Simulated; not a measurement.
# The cost of calculations on InGa15P16

The system is a periodic cell of composition InGa15P16. A run at the HSE06 level (96 atoms, 1×1×1 k mesh) finished in 69 s, on one NVIDIA GB300 GPU and 8 threads of an Arm Neoverse V2.

Cell: 96 atoms, space group P1, edges of 11.547, 13.349 and 12.705 Å, angles of 90°, 20.40 Å³ per atom. Single points with forces, populations and analysis of states, computed with an electronic-structure code. Settings: a 1×1×1 k mesh; no spin polarisation. Each one ran with one NVIDIA GB300 GPU and 8 threads of an Arm Neoverse V2.
- r²SCAN (plane waves to 500 eV with PAW): 8.1 s; gap 1.71 eV, largest force 0.107 eV/Å
- HSE06 (plane waves to 420 eV with PAW): 69 s; gap 2.18 eV, largest force 0.110 eV/Å

No cost ratio is given, since the runs differ in settings.

The HSE06 run was launched with `dft run in.yaml --threads 8 --pin off --max-ram 118750MiB --runs-dir r --events-out ev --progress --plain --backend cuda --devices 0,`.

Times are wall-clock times, each measured once on a host shared with other jobs, which makes it rough. Other jobs may have used the GPU too. The times of the program are those of a development build of December 2026. Gaps are read on the k mesh, which can miss the band edges. Results belong to these settings; their convergence is not shown here.
